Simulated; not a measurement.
C2CrO2: results and run times by method

C2CrO2 has 5 atoms, and is taken here with a charge of +1 and with spin multiplicity 4, which need not be its ground state. A geometry optimisation at the PBE0/def2-TZVP level (169 basis functions) finished in 34 s, on 16 threads of an AMD EPYC 7R43 (Zen 3). Every run below took under a minute.

Neighbour distances at the start: Cr–C 1.97 to 2.01 Å, C–O 1.09 to 1.14 Å. Geometry optimisations, computed with an electronic-structure code. Settings: unrestricted.

Method  Basis                      Energy (hartree)  Wall time  Hardware
PBE     def2-SVP (87 functions)    −1270.06533       14 s       16 threads, Intel Xeon at 2.5 GHz (Skylake/Cascade Lake)
PBE0    def2-TZVP (169 functions)  −1270.46680       34 s       16 threads, AMD EPYC 7R43 (Zen 3)

No ratio is drawn from the two times, since the runs differ in hardware and settings.

The PBE0/def2-TZVP run was launched with:
    dft run input.yaml --threads 16 --pin off --max-ram 49152MiB --backend cpu --events-out ev --progress --plain --runs-dir out

Times are wall-clock times, each measured once on a shared host, where other jobs can slow it. The times of the program are those of a development build of December 2026. Unless noted, its times include a search for a lower state from other starts. The results hold for the settings shown, and need not be converged.
